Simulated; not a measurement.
# C3H10GeO3 at 3 levels of theory: results, times and hardware

C3H10GeO3 has 17 atoms, and is taken here as neutral and with spin multiplicity 3, which need not be its ground state. A run at the PBE0-D4/def2-TZVP level (294 basis functions) needed 56 s, on 4 threads of an Intel Xeon at 2.5 GHz. Every run below took under a minute.

Neighbour distances: Ge–O 1.77 to 1.78 Å, C–O 1.41 to 1.42 Å, Ge–H 1.53 Å, C–H 1.10 to 1.11 Å. Single points, run with an electronic-structure code. Settings: def2-TZVP (294 functions); unrestricted; no search from other starts. Each one ran with 4 threads of an Intel Xeon at 2.5 GHz.

| Method | Energy (hartree) | Wall time | Notes |
| --- | --- | --- | --- |
| PBE-D4 | −2422.25764 | 31 s | started from an earlier run |
| r²SCAN-D4 | −2422.76367 | 58 s | started from an earlier run |
| PBE0-D4 | −2422.29879 | 56 s |  |

No ratio to PBE-D4 is drawn for r²SCAN-D4 or PBE0-D4, because of different settings or a start from an earlier run.

The PBE0-D4 run was launched with `dft run in.yaml --threads 4 --pin off --events-out ev --progress --plain --max-ram 4787MiB`.

Times are wall-clock times, each measured once on a host shared with other jobs, which makes it rough. The times of the program are those of a development build of December 2026. Results belong to these settings; their convergence is not shown here.
